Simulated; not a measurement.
# C4H6PtS4: results and run times by method

C4H6PtS4 has 15 atoms, and is taken here as neutral and with spin multiplicity 1. A run at the RPA@PBE/def2-TZVP level (348 basis functions) needed 17 s, on 4 threads of an Intel Xeon Platinum 8175M (Skylake), building on an earlier run. Every run below took under a minute.

Neighbour distances: Pt–S 2.36 Å, C–S 1.69 Å, C–C 1.49 Å, C–H 1.10 Å. Single points, computed with an electronic-structure code. Settings: def2-TZVP (348 functions); no search from other starts; core potential; started from an earlier run. Each run used 4 threads of an Intel Xeon Platinum 8175M (Skylake).

| Method | Energy (hartree) | Correlation energy (hartree) | HOMO–LUMO gap (eV) | Dipole (D) | Wall time | Notes |
| --- | --- | --- | --- | --- | --- | --- |
| PBE-D4 | −1867.59657 | – | 1.68 | – | 6.5 s |  |
| r²SCAN-D4 | −1868.26710 | – | 1.95 | 0.26 | 14 s | also forces |
| B3LYP-D4 | −1868.53149 | – | 3.19 | – | 13 s |  |
| BHLYP-D4 | −1868.13991 | – | 5.54 | – | 17 s |  |
| PBE0-D4 | −1867.66510 | – | 3.58 | – | 14 s |  |
| MP2 | −1865.50697 | −1.81212 | – | – | 16 s | 24 frozen orbitals |
| RPA@PBE | −1866.33619 | −2.78731 | – | – | 17 s | 24 frozen orbitals |

No ratio to PBE-D4 is drawn for the higher levels, because of different settings or a start from an earlier run.

The RPA@PBE run was launched with `dft run in.yaml --threads 4 --pin off --events-out ev --progress --plain --max-ram 8704MiB`.

Times are wall-clock times, each measured once on a shared host, where other jobs can slow it. The times of the program are those of a development build of December 2026. Results belong to these settings; their convergence is not shown here.
